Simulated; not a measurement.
# How long does CCSD(T) take for C4H12N2Si?

C4H12N2Si (SMILES C=CC(C)N[SiH2]N) has 19 atoms, and is taken here as neutral and with spin multiplicity 1. A run at the CCSD(T)/def2-SVP level (162 basis functions) finished in 62 s, on 4 threads of an Arm Neoverse V1. Every run below took under five minutes.

Neighbour distances include: Si–N 1.73 Å, C–N 1.46 Å, C–C 1.33 to 1.53 Å, Si–H 1.50 Å. Single points, computed with an electronic-structure code. Each one ran with 4 threads of an Arm Neoverse V1.
- PBE0 (def2-SVPD, 240 functions; also forces): 9.0 s; energy −557.95701 hartree, HOMO–LUMO gap 6.75 eV, dipole 0.92 D
- MP2 (def2-TZVPP, 396 functions; 11 frozen orbitals): 15 s; energy −557.66636 hartree, correlation energy −1.22687 hartree
- CCSD(T) (def2-SVP, 162 functions; 11 frozen orbitals): 62 s; energy −557.13835 hartree, correlation energy −1.10948 hartree

No ratio to PBE0/def2-SVPD is drawn for MP2/def2-TZVPP or CCSD(T)/def2-SVP, since the runs differ in settings.

Another geometry was used too. Neighbour distances include: Si–N 1.72 to 1.73 Å, C–N 1.45 Å, C–C 1.32 to 1.53 Å, Si–H 1.47 Å. Single point, computed with an electronic-structure code. Settings: def2-SVP (162 functions); no search from other starts. r²SCAN-D4 took 2.7 s on 4 threads of an Arm Neoverse V1. Result: energy −558.18043 hartree.

The CCSD(T)/def2-SVP run was launched with `dft run input.yaml --threads 4 --pin off --max-ram 7830MiB --events-out events.jsonl --progress --plain --runs-dir runs`.

Times are wall-clock times, each measured once on a host shared with other jobs, which makes it rough. The times of the program are those of a development build of December 2026. Unless noted, its times include a search for a lower state from other starts. The results hold for the settings shown, and need not be converged.
